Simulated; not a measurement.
# What r²SCAN and CCSD(T) cost for GaSiNHO

GaSiNHO (SMILES N=[Si][O][Ga]) has 5 atoms, and is taken here as neutral and with spin multiplicity 2. A run at the CCSD(T)/def2-SVP level (83 basis functions) finished in 16 s, on 1 thread of an Intel Xeon 6975P-C (Granite Rapids). Every run below took under a minute.

Neighbour distances: Ga–O 1.83 Å, Si–O 1.64 Å, Si–N 1.60 Å, N–H 1.02 Å. Single points, computed with an electronic-structure code. Settings: unrestricted. Each one ran with 1 thread of an Intel Xeon 6975P-C (Granite Rapids).
- PBE0 (def2-TZVPD, 183 functions; also forces): 10 s; energy −2344.49151 hartree, dipole 4.84 D
- MP2 (def2-TZVPP, 166 functions; 16 frozen orbitals): 20 s; energy −2342.90089 hartree, correlation energy −0.72875 hartree
- CCSD(T) (def2-SVP, 83 functions; 16 frozen orbitals): 16 s; energy −2342.28689 hartree, correlation energy −0.64185 hartree

No ratio to PBE0/def2-TZVPD is drawn for MP2/def2-TZVPP or CCSD(T)/def2-SVP, since the runs differ in settings.

Another geometry was used too. Neighbour distances: Ga–O 1.80 Å, Si–O 1.61 Å, Si–N 1.63 Å, N–H 1.01 Å. Single point, computed with an electronic-structure code. Settings: def2-SVP (83 functions); unrestricted; no search from other starts. r²SCAN-D4 took 2.2 s on 1 thread of an Intel Xeon 6975P-C (Granite Rapids). Result: energy −2344.40766 hartree.

The CCSD(T)/def2-SVP run was launched with `dft run input.yaml --threads 1 --pin off --max-ram 2610MiB --events-out events.jsonl --progress --plain --runs-dir runs`.

Times are wall-clock times, each measured once on a shared host, where other jobs can slow it. The program was a development build of December 2026, and later builds may differ in speed. Unless noted, its times include a search for a lower state from other starts. The results hold for the settings shown, and need not be converged.
